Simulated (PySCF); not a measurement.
# Timings for C7H4FNO: KT3, PBE0 and more

C7H4FNO (SMILES O=C=Nc1ccc(F)cc1) has 14 atoms, and is taken here as neutral and with spin multiplicity 1. An NMR calculation at the PBE0/pcSseg-2 level (416 basis functions) took 2.2 min in PySCF, on 2 threads of an AMD EPYC. Every run below took under five minutes.

Neighbour distances include: C–F 1.34 Å, C–O 1.17 Å, C–N 1.20 to 1.39 Å, C–C 1.38 to 1.39 Å. NMR calculations, computed with PySCF 2.14.0 (with in-house routines). Settings: pcSseg-2 (416 functions); density fitting. Hardware for each run: 2 threads of an AMD EPYC.

| Method | Mean C shielding (ppm) | Mean H shielding (ppm) | HOMO–LUMO gap (eV) | Wall time | Notes |
| --- | --- | --- | --- | --- | --- |
| KT3 | 55.7 | 24.62 | 4.18 | 2.6 min |  |
| B97-2 | 49.5 | 24.41 | 5.74 | 1.9 min |  |
| PBE0 | 47.5 | 24.23 | 6.00 | 2.2 min | also field gradients |
| ωB97X-D | 46.0 | 24.32 | 9.44 | 2.7 min |  |

On like hardware and at like settings, ωB97X-D took about as long as KT3. No ratio to KT3 is drawn for PBE0, since the runs differ in settings.

Each time is the wall time of a single run on a host shared with other jobs, which makes it rough. The results hold for the settings shown, and need not be converged.
